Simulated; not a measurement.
# What r²SCAN and PBE0 cost for C6H7In

C6H7In (SMILES [InH2][c]1ccccc1) has 14 atoms, and is taken here as neutral and with spin multiplicity 3, which need not be its ground state. A run at the PBE0/def2-SVPD level (208 basis functions) took 64 s, on 2 threads of an Arm Neoverse V2. Every run below took under five minutes.

Neighbour distances: In–C 2.15 Å, C–C 1.39 to 1.40 Å, In–H 1.73 Å, C–H 1.09 Å. Single point, computed with an electronic-structure code. Settings: def2-SVPD (208 functions); unrestricted; core potential. PBE0 took 64 s on 2 threads of an Arm Neoverse V2. Result: energy −422.35705 hartree.

Another geometry was used too. Neighbour distances: In–C 2.20 Å, C–C 1.39 Å, In–H 1.75 Å, C–H 1.08 to 1.09 Å. Single point, run with an electronic-structure code. Settings: def2-SVP (145 functions); unrestricted; no search from other starts; core potential. r²SCAN-D4 took 24 s on 2 threads of an Arm Neoverse V1. Result: energy −422.55976 hartree.

The PBE0/def2-SVPD run was launched with `dft run input.yaml --threads 2 --pin off --max-ram 6090MiB --events-out events.jsonl --progress --plain --runs-dir runs`.

Each time is the wall time of a single run on a shared host, where other jobs can slow it. The program was a development build of December 2026, and later builds may differ in speed. Unless noted, its times include a search for a lower state from other starts. The results hold for the settings shown, and need not be converged.
